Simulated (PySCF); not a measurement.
C4H13BO2Si at 2 levels of theory: results, times and hardware

C4H13BO2Si (SMILES [BH3-][O+]1CCCC1O[SiH3]) has 21 atoms, and is taken here as neutral and with spin multiplicity 1. An NMR calculation at the PBE0/pcSseg-1 level (208 basis functions) needed 33 s in PySCF, on 1 thread of an Intel Xeon 6975P-C (Granite Rapids).

Neighbour distances include: Si–O 1.69 Å, C–O 1.37 to 1.45 Å, B–O 1.61 Å, C–C 1.52 to 1.53 Å. NMR calculations, run with PySCF 2.14.0 (with in-house routines). Settings: pcSseg-1 (208 functions); density fitting. Each one ran with 1 thread of an Intel Xeon 6975P-C (Granite Rapids).

Method  Mean C shielding (ppm)  Mean H shielding (ppm)  HOMO–LUMO gap (eV)  Wall time  Notes
KT2     119.8                   27.66                   5.56                41 s
PBE0    121.8                   27.83                   8.33                33 s       continuum solvent, chloroform

No cost ratio is given, since the runs differ in settings.

Times are wall-clock times, each measured once on a shared host, where other jobs can slow it. The results hold for the settings shown, and need not be converged.
